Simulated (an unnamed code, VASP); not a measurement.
# The cost of calculations on PdSb

The system is a crystal of composition PdSb.

Starting cell: 4 atoms, space group P6_3/mmc, edges of 4.075, 4.075 and 5.591 Å, angles of 90°, 90° and 120°, 20.10 Å³ per atom. Relaxations of cell and atoms, run with the unnamed code. Settings: no spin polarisation.

| Method | Basis | k mesh | Relaxed volume (Å³/atom) | Gap (eV) | Wall time | Hardware | Notes |
| --- | --- | --- | --- | --- | --- | --- | --- |
| PBE | PAW (an earlier set), 420 eV | 9×9×6 | 21.15 | none | 21 s | 2 threads, Arm Neoverse V1 |  |
| PBEsol | PAW (an earlier set), 420 eV | 9×9×6 | 20.17 | none | 22 s | 2 threads, Arm Neoverse V1 |  |
| r²SCAN | PAW (an earlier set), 500 eV | 9×9×6 | 20.66 | none | 63 s | 2 threads, Arm Neoverse V1 |  |
| r²SCAN | PAW, 500 eV | 12×12×8 | 20.62 | none | 2.3 min | 1 thread, virtual AMD Turin (Zen 5) | also fields on a grid |

No ratio to PBE is drawn for r²SCAN (9×9×6 mesh) or r²SCAN (12×12×8 mesh), since the runs differ in hardware or settings.

Another cell: 4 atoms, space group P6_3/mmc, edges of 4.060, 4.060 and 5.611 Å, angles of 90°, 90° and 120°, 20.02 Å³ per atom. Single point with forces, stress and fields on a grid, run with VASP 6.6.1. Settings: plane waves to 400 eV with PAW (Pd, Sb); a 6×6×4 k mesh; no spin polarisation. PBE0 result: no gap, pressure 0.6 GPa.

Each step of the PBE0 run was launched with `mpirun -np 4 vasp_std > vasp.out`.

Each time is the wall time of a single run on a host shared with other jobs, which makes it rough. The unnamed code was a development build of December 2026, and later builds may differ in speed. Results belong to these settings; their convergence is not shown here.
